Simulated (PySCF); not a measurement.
Timings for C6H8O: PBE0, HSE06 and more

C6H8O (SMILES C=CCC(=O)C=C) has 15 atoms, and is taken here as neutral and with spin multiplicity 1. An NMR calculation at the HSE06/pcSseg-1 level (159 basis functions) needed 26 s in PySCF, on 1 thread of an Arm Neoverse V2.

Neighbour distances: C–O 1.21 Å, C–C 1.32 to 1.52 Å, C–H 1.08 to 1.09 Å. NMR calculations, computed with PySCF 2.14.0 (with in-house routines). Settings: density fitting. Hardware for each run: 1 thread of an Arm Neoverse V2.

Method  Basis                     Mean C shielding (ppm)  Mean H shielding (ppm)  HOMO–LUMO gap (eV)  Wall time  Notes
HSE06   pcSseg-1 (159 functions)  52.4                    26.29                   4.62                26 s
PBE0    pcSseg-1 (159 functions)  53.3                    26.28                   5.41                13 s       also field gradients
ωB97X   pcseg-1 (138 functions)   65.9                    26.53                   10.04               17 s       also field gradients and fields on a grid

No ratio to HSE06/pcSseg-1 is drawn for PBE0/pcSseg-1 or ωB97X/pcseg-1, since the runs differ in settings.

Times are wall-clock times, each measured once on a shared host, where other jobs can slow it. The results hold for the settings shown, and need not be converged.
